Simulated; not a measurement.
# CH4FNSSi: results and run times by method

CH4FNSSi (SMILES FC(S)=N[SiH3]) has 9 atoms, and is taken here as neutral and with spin multiplicity 1. A run at the CCSD(T)/def2-TZVPP level (233 basis functions) took 1.7 min, on 4 threads of an Arm Neoverse V1. Every run below took under five minutes.

Neighbour distances include: C–S 1.75 Å, Si–N 1.73 Å, C–F 1.35 Å, C–N 1.23 Å. Single points, computed with an electronic-structure code. Each one ran with 4 threads of an Arm Neoverse V1.

| Method | Basis | Energy (hartree) | Correlation energy (hartree) | HOMO–LUMO gap (eV) | Dipole (D) | Wall time | Notes |
| --- | --- | --- | --- | --- | --- | --- | --- |
| LDA | def2-TZVPP (233 functions) | −878.92649 | – | 4.96 | – | 1.1 s |  |
| BLYP-D4 | def2-TZVPP (233 functions) | −882.87660 | – | 5.04 | – | 1.8 s |  |
| B97M-V | def2-TZVPP (233 functions) | −882.68033 | – | 5.70 | – | 7.5 s |  |
| r²SCAN-D4 | def2-TZVPP (233 functions) | −882.75591 | – | 5.53 | 0.98 | 4.5 s | also forces |
| HSE06-D4 | def2-TZVPP (233 functions) | −882.41478 | – | 6.47 | – | 2.9 s |  |
| LC-ωPBE | def2-TZVPP (233 functions) | −882.57323 | – | 12.21 | – | 2.4 s |  |
| PBE0-D4 | def2-TZVPP (233 functions) | −882.43793 | – | 7.25 | – | 2.8 s |  |
| PBE-QIDH | def2-TZVPP (233 functions) | −882.23227 | – | – | – | 4.7 s | 13 frozen orbitals |
| MP2 | def2-QZVPP (431 functions) | −881.66169 | −0.97410 | – | – | 17 s | 13 frozen orbitals |
| RPA@PBE | def2-TZVPP (233 functions) | −882.05519 | −1.46849 | – | – | 4.2 s | 13 frozen orbitals |
| CCSD(T) | def2-TZVPP (233 functions) | −881.63795 | −0.97920 | – | – | 1.7 min | 13 frozen orbitals |

At the same numerical settings on the same kind of machine, PBE-QIDH/def2-TZVPP took about 4.5 times as long as LDA/def2-TZVPP, RPA@PBE/def2-TZVPP about 4.0 times and CCSD(T)/def2-TZVPP about 98 times. No ratio to LDA/def2-TZVPP is drawn for r²SCAN-D4/def2-TZVPP or MP2/def2-QZVPP, since the runs differ in settings.

The CCSD(T)/def2-TZVPP run was launched with `dft run in.yaml --threads 4 --pin off --events-out ev --progress --plain --max-ram 10444MiB`.

Times are wall-clock times, each measured once on a shared host, where other jobs can slow it. The program was a development build of December 2026, and later builds may differ in speed. Unless noted, its times include a search for a lower state from other starts. The results hold for the settings shown, and need not be converged.
